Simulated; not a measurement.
# How long does r²SCAN take for CH4F2SiSn?

CH4F2SiSn (SMILES F[SiH](F)[CH2][SnH]) has 9 atoms, and is taken here as neutral and with spin multiplicity 1. A run at the r²SCAN-D4/def2-SVP level (106 basis functions) needed 1.4 s, on 2 threads of an Intel Xeon 6975P-C (Granite Rapids). Every run below took under ten seconds.

Neighbour distances include: Sn–C 2.28 Å, Si–F 1.60 Å, Si–C 1.88 Å, Sn–H 1.82 Å. Single points, computed with an electronic-structure code. Each run used 2 threads of an Intel Xeon 6975P-C (Granite Rapids).
- r²SCAN-D4 (def2-SVP, 106 functions; no search from other starts; core potential): 1.4 s; energy −743.75429 hartree, HOMO–LUMO gap 2.36 eV
- HF (STO-3G, 55 functions): 0.44 s; energy −6484.70967 hartree

No ratio is drawn from the two times, since the runs differ in settings.

The r²SCAN-D4/def2-SVP run was launched with `dft run input.yaml --threads 2 --pin off --max-ram 4350MiB --events-out events.jsonl --progress --plain --runs-dir runs`.

Each time is the wall time of a single run on a shared host, where other jobs can slow it. The times of the program are those of a development build of December 2026. Unless noted, its times include a search for a lower state from other starts. Results belong to these settings; their convergence is not shown here.
